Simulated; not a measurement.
The cost of calculations on CaMgS2

The system is a periodic cell of composition CaMgS2. A run at the r²SCAN level (4 atoms, 8×8×8 k mesh) finished in 11 s, on 4 threads of an Intel Xeon Platinum 8375C (Ice Lake).

Cell: 4 atoms, edges of 6.667, 6.667 and 6.676 Å, angles of 33.4°, 33.4° and 33°, 19.92 Å³ per atom. Single points with forces, stress, bands on a path and fields on a grid, run with an electronic-structure code. Settings: an 8×8×8 k mesh; no spin polarisation. Each one ran with 4 threads of an Intel Xeon Platinum 8375C (Ice Lake).

Method  Basis        Gap (eV)  Pressure (GPa)  Largest force (eV/Å)  Wall time
PBE     PAW, 420 eV  2.71      1.9             0.006                 4.7 s
r²SCAN  PAW, 500 eV  3.17      1.2             0.000                 11 s

No ratio is drawn from the two times, since the runs differ in settings.

The r²SCAN run was launched with:
    dft run input.yaml --threads 4 --pin off --max-ram 3686MiB --backend cpu --events-out ev --progress --plain --runs-dir out

Times are wall-clock times, each measured once on a shared host, where other jobs can slow it. The times of the program are those of a development build of December 2026. Gaps are read on the k mesh, which can miss the band edges. Results belong to these settings; their convergence is not shown here.
